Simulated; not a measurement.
# C12H15OS: results and run times by method

C12H15OS has 29 atoms, and is taken here as neutral and with spin multiplicity 2. A run at the PBE0-D4/def2-SVP level (275 basis functions) finished in 24 s, on 4 threads of an Arm Neoverse V1, building on an earlier run. Every run below took under a minute.

Neighbour distances: C–S 1.85 Å, C–O 1.26 Å, C–C 1.40 to 1.53 Å, C–H 1.10 to 1.11 Å. No bond of normal length joins C8H7O and C4H8S, which come within 2.34 Å. Single points, computed with an electronic-structure code. Settings: def2-SVP (275 functions); unrestricted; no search from other starts; started from an earlier run. Hardware for each run: 4 threads of an Arm Neoverse V1.

| Method | Energy (hartree) | Wall time |
| --- | --- | --- |
| PBE-D4 | −938.33139 | 14 s |
| PBE0-D4 | −938.41530 | 24 s |

No cost ratio is given, because of a start from an earlier run.

The PBE0-D4 run was launched with `dft run in.yaml --threads 4 --pin off --events-out ev --progress --plain --max-ram 6963MiB`.

Times are wall-clock times, each measured once on a host shared with other jobs, which makes it rough. The times of the program are those of a development build of December 2026. The results hold for the settings shown, and need not be converged.
